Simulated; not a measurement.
# BF3: results and run times by method

BF3 has 4 atoms, and is taken here as neutral and with spin multiplicity 3, which need not be its ground state. A run at the CCSD(T)/aug-cc-pVTZ level took 4.7 min, on 4 threads of an Intel Xeon Platinum 8375C (Ice Lake). Every run below took under five minutes.

Neighbour distances: B–F 1.31 Å. No bond of normal length joins BF2 and F, which come within 3.04 Å. Single points, computed with an electronic-structure code. Settings: aug-cc-pVTZ; unrestricted. Each run used 4 threads of an Intel Xeon Platinum 8375C (Ice Lake).

| Method | Energy (hartree) | Correlation energy (hartree) | Wall time | Notes |
| --- | --- | --- | --- | --- |
| PBE0 | −324.10918 | – | 5.1 s |  |
| CCSD(T) | −323.94322 | −0.82561 | 4.7 min | 4 frozen orbitals |

No cost ratio is given, because of searches for a lower state.

The CCSD(T) run was launched with `dft run input.yaml --threads 4 --pin off --max-ram 8192MiB --backend cpu --events-out ev --progress --plain --runs-dir out`.

Times are wall-clock times, each measured once on a shared host, where other jobs can slow it. The program was a development build of December 2026, and later builds may differ in speed. Unless noted, its times include a search for a lower state from other starts. Results belong to these settings; their convergence is not shown here.
